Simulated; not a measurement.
Timings for Li5Si: LDA, CCSD(T) and more

Li5Si has 6 atoms, and is taken here as neutral and with spin multiplicity 2. A run at the CCSD(T)/def2-TZVPD level (128 basis functions) needed 9.5 s, on 4 threads of an Intel Xeon 6975P-C (Granite Rapids), building on an earlier run. Every run below took under ten seconds.

Neighbour distances: Li–Si 2.40 to 2.48 Å. Single points, computed with an electronic-structure code. Settings: unrestricted; no search from other starts. Each run used 4 threads of an Intel Xeon 6975P-C (Granite Rapids).

Method        Basis                       Energy (hartree)  Correlation energy (hartree)  Wall time  Notes
LDA           def2-TZVP (107 functions)   −325.28053        –                             0.35 s     started from an earlier run
BLYP-D4       def2-TZVP (107 functions)   −327.09133        –                             0.85 s     started from an earlier run
B97M-V        def2-TZVP (107 functions)   −327.15161        –                             3.0 s      started from an earlier run
r²SCAN-D4     def2-TZVP (107 functions)   −327.05622        –                             1.6 s      started from an earlier run
HF            6-31G (58 functions)        −326.13111        –                             0.25 s
CAM-B3LYP-D4  def2-TZVP (107 functions)   −327.02502        –                             1.1 s      started from an earlier run
HSE06-D4      def2-TZVP (107 functions)   −326.88282        –                             0.95 s     started from an earlier run
ωB97X-V       def2-TZVP (107 functions)   −327.00619        –                             4.2 s      started from an earlier run
B2PLYP        def2-TZVP (107 functions)   −326.94180        –                             1.3 s      5 frozen orbitals; started from an earlier run
MP2           def2-TZVP (107 functions)   −326.50627        −0.33730                      0.45 s     5 frozen orbitals; started from an earlier run
RPA@PBE       def2-TZVP (107 functions)   −326.80700        −0.66371                      1.2 s      5 frozen orbitals; started from an earlier run
CCSD(T)       def2-TZVPD (128 functions)  −326.56480        −0.39339                      9.5 s      5 frozen orbitals; started from an earlier run

No ratio to LDA/def2-TZVP is drawn for the higher levels, because of different settings or a start from an earlier run. ⟨S²⟩ of the unrestricted determinant reaches 1.01, against 0.75 for a pure spin state.

The CCSD(T)/def2-TZVPD run was launched with:
    dft run in.yaml --threads 4 --pin off --events-out ev --progress --plain --max-ram 3916MiB

Times are wall-clock times, each measured once on a shared host, where other jobs can slow it. The times of the program are those of a development build of December 2026. The results hold for the settings shown, and need not be converged.
